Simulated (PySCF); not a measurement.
What KT3 and B3LYP cost for C5H3BF3NS

C5H3BF3NS (SMILES FC(F)(F)c1ccc(S)bn1) has 14 atoms, and is taken here as neutral and with spin multiplicity 1. A run at the B3LYP/def2-SVP level (173 basis functions) finished in 11 s in PySCF, on 1 thread of an Intel Xeon Platinum 8581C (Emerald Rapids). Every run below took under a minute.

Neighbour distances include: C–S 1.75 Å, C–F 1.34 Å, C–N 1.33 Å, C–C 1.38 to 1.51 Å. Single point, computed with PySCF 2.14.0 (with in-house routines). Settings: def2-SVP (173 functions); density fitting; continuum solvent, methanol. B3LYP took 11 s on 1 thread of an Intel Xeon Platinum 8581C (Emerald Rapids). Result: energy −969.10401 hartree, HOMO–LUMO gap 3.76 eV, dipole 5.09 D.

The geometry is the same as above. NMR calculation with field gradients and fields on a grid, computed with PySCF 2.14.0 (with in-house routines). Settings: pcSseg-1 (209 functions); density fitting; continuum solvent, methanol. KT3 took 32 s on 1 thread of an Intel Xeon Platinum 8581C (Emerald Rapids). Result: mean C shielding 56.7 ppm, mean H shielding 25.10 ppm, HOMO–LUMO gap 2.31 eV.

Times are wall-clock times, each measured once on a host shared with other jobs, which makes it rough. The results hold for the settings shown, and need not be converged.
